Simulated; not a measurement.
# What PBE and B3LYP cost for BH2SeOCl

BH2SeOCl (SMILES O[Se]BCl) has 6 atoms, and is taken here as neutral and with spin multiplicity 1. A geometry optimisation at the B3LYP/def2-SVP level (88 basis functions) finished in 39 s, on 2 threads of an Arm Neoverse V2. Every run below took under a minute.

Neighbour distances at the start include: Se–O 1.83 Å, B–Se 1.88 Å, B–Cl 1.70 Å, O–H 0.96 Å. Geometry optimisations, run with an electronic-structure code. Settings: def2-SVP (88 functions).

| Method | Energy (hartree) | Dipole (D) | Wall time | Hardware |
| --- | --- | --- | --- | --- |
| PBE | −2961.87864 | 1.49 | 42 s | 1 thread, Intel Xeon Platinum 8375C (Ice Lake) |
| revPBE-D4 | −2962.24826 | 1.48 | 21 s | 2 threads, Intel Xeon Platinum 8488C (Sapphire Rapids) |
| B3LYP | −2962.59436 | 1.51 | 39 s | 2 threads, Arm Neoverse V2 |

No ratio to PBE is drawn for B3LYP, since the runs differ in hardware and settings.

The B3LYP run was launched with `dft run input.yaml --threads 2 --pin off --max-ram 3072MiB --backend cpu --events-out ev --progress --plain --runs-dir out`.

Each time is the wall time of a single run on a host shared with other jobs, which makes it rough. The times of the program are those of a development build of December 2026. Unless noted, its times include a search for a lower state from other starts. The results hold for the settings shown, and need not be converged.
